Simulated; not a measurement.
# The cost of calculations on ZnBi2O4

The system is a crystal of composition ZnBi2O4. A run at the r²SCAN level (14 atoms, 6×4×8 k mesh) finished in 2.8 min, on 1 thread of an Intel Xeon Platinum 8259CL (Cascade Lake). Every run below took under five minutes.

Starting cell: 14 atoms, space group Pbam, edges of 5.633, 10.907 and 3.680 Å, angles of 90°, 16.15 Å³ per atom. Relaxation of cell and atoms, computed with an electronic-structure code. Settings: plane waves to 420 eV with PAW; a 4×2×6 k mesh; no spin polarisation. PBE took 2.8 min on 1 thread of an Intel Xeon Platinum 8259CL (Cascade Lake). Result: relaxed volume 16.41 Å³/atom, gap 1.79 eV.

Another cell: 14 atoms, space group Pbam, edges of 5.556, 11.485 and 3.657 Å, angles of 90°, 16.67 Å³ per atom. Single point with forces and stress, computed with an electronic-structure code. Settings: plane waves to 500 eV with PAW; a 6×4×8 k mesh; no spin polarisation. r²SCAN took 2.8 min on 1 thread of an Intel Xeon Platinum 8259CL (Cascade Lake). Result: gap 2.16 eV, pressure −4.2 GPa, largest force 0.400 eV/Å.

The r²SCAN run was launched with `dft run input.yaml --threads 1 --pin off --max-ram 2560MiB --backend cpu --events-out ev --progress --plain --runs-dir out`.

Times are wall-clock times, each measured once on a host shared with other jobs, which makes it rough. The times of the program are those of a development build of December 2026. Gaps are read on the k mesh, which can miss the band edges. Results belong to these settings; their convergence is not shown here.
